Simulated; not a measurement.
# How long does r²SCAN take for C3H2P?

C3H2P (SMILES [C-]#CP=C) has 6 atoms, and is taken here with a charge of −1 and with spin multiplicity 1. A run at the r²SCAN-D4/def2-SVPD level (100 basis functions) needed 3.3 s, on 1 thread of an Intel Xeon at 2.5 GHz (Skylake/Cascade Lake). Every run below took under ten seconds.

Neighbour distances: C–P 1.68 to 1.74 Å, C–C 1.25 Å, C–H 1.08 Å. Single points, computed with an electronic-structure code. Hardware for each run: 1 thread of an Intel Xeon at 2.5 GHz (Skylake/Cascade Lake).
- r²SCAN-D4 (def2-SVPD, 100 functions; no search from other starts): 3.3 s; energy −456.49288 hartree
- HF (STO-3G, 26 functions): 0.37 s; energy −449.94925 hartree

No ratio is drawn from the two times, since the runs differ in settings.

The r²SCAN-D4/def2-SVPD run was launched with `dft run input.yaml --threads 1 --pin off --max-ram 2610MiB --events-out events.jsonl --progress --plain --runs-dir runs`.

Times are wall-clock times, each measured once on a shared host, where other jobs can slow it. The program was a development build of December 2026, and later builds may differ in speed. Unless noted, its times include a search for a lower state from other starts. Results belong to these settings; their convergence is not shown here.
